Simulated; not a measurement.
# C6H6Cl2O4Ti at 6 levels of theory: results, times and hardware

C6H6Cl2O4Ti has 19 atoms, and is taken here as neutral and with spin multiplicity 1. A run at the RPA@PBE/def2-SVP level (237 basis functions) needed 16 s, on 4 threads of an Arm Neoverse V1, building on an earlier run. Every run below took under a minute.

Neighbour distances include: Ti–Cl 2.23 Å, Ti–O 1.96 to 2.10 Å, C–O 1.26 to 1.28 Å, C–C 1.40 to 1.42 Å. Single points, computed with an electronic-structure code. Settings: no search from other starts. Hardware for each run: 4 threads of an Arm Neoverse V1.

| Method | Basis | Energy (hartree) | Correlation energy (hartree) | HOMO–LUMO gap (eV) | Wall time | Notes |
| --- | --- | --- | --- | --- | --- | --- |
| PBE-D4 | def2-SVP (237 functions) | −2301.32347 | – | 2.39 | 7.0 s | started from an earlier run |
| r²SCAN-D4 | def2-TZVP (465 functions) | −2303.16665 | – | 2.65 | 31 s | started from an earlier run |
| HF | STO-3G (92 functions) | −2272.68698 | – | 11.60 | 1.4 s |  |
| PBE0-D4 | def2-SVP (237 functions) | −2301.38974 | – | 4.21 | 11 s | started from an earlier run |
| MP2 | def2-SVP (237 functions) | −2299.04462 | −2.08454 | – | 11 s | 25 frozen orbitals; started from an earlier run |
| RPA@PBE | def2-SVP (237 functions) | −2300.00249 | −3.24416 | – | 16 s | 25 frozen orbitals; started from an earlier run |

No ratio to PBE-D4/def2-SVP is drawn for the higher levels, because of different settings or a start from an earlier run.

The RPA@PBE/def2-SVP run was launched with `dft run in.yaml --threads 4 --pin off --events-out ev --progress --plain --max-ram 6963MiB`.

Times are wall-clock times, each measured once on a host shared with other jobs, which makes it rough. The program was a development build of December 2026, and later builds may differ in speed. Results belong to these settings; their convergence is not shown here.
